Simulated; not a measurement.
# Timings for Ti3O4: PBE, RPA@PBE and more

Ti3O4 has 7 atoms, and is taken here with a charge of +1 and with spin multiplicity 2. A run at the RPA@PBE/def2-TZVP level (259 basis functions) took 24 s, on 4 threads of an Arm Neoverse V2, building on an earlier run. Every run below took under five minutes.

Neighbour distances: Ti–Ti 2.25 to 2.90 Å, Ti–O 1.73 to 2.09 Å, O–O 1.47 Å. Single points, computed with an electronic-structure code. Settings: unrestricted; no search from other starts. Each run used 4 threads of an Arm Neoverse V2.

| Method | Basis | Energy (hartree) | Correlation energy (hartree) | Wall time | Notes |
| --- | --- | --- | --- | --- | --- |
| PBE-D4 | def2-TZVP (259 functions) | −2848.43700 | – | 14 s | started from an earlier run; also forces |
| B97M-V | def2-TZVP (259 functions) | −2848.61403 | – | 67 s | started from an earlier run |
| r²SCAN-D4 | def2-TZVP (259 functions) | −2849.13819 | – | 76 s | started from an earlier run |
| HF | STO-3G (74 functions) | −2814.86366 | – | 2.1 s |  |
| LC-ωPBE | def2-TZVP (259 functions) | −2848.55800 | – | 48 s | started from an earlier run |
| PBE0-D4 | def2-TZVP (259 functions) | −2848.40399 | – | 92 s | started from an earlier run |
| MP2 | def2-TZVP (259 functions) | −2846.61279 | −1.89299 | 48 s | 19 frozen orbitals; started from an earlier run |
| RPA@PBE | def2-TZVP (259 functions) | −2847.49728 | −3.16411 | 24 s | 19 frozen orbitals; started from an earlier run |

No ratio to PBE-D4/def2-TZVP is drawn for the higher levels, since the runs differ in settings. ⟨S²⟩ of the unrestricted determinant reaches 2.52, against 0.75 for a pure spin state.

The RPA@PBE/def2-TZVP run was launched with `dft run in.yaml --threads 4 --pin off --events-out ev --progress --plain --max-ram 4787MiB`.

Each time is the wall time of a single run on a shared host, where other jobs can slow it. The program was a development build of December 2026, and later builds may differ in speed. Results belong to these settings; their convergence is not shown here.
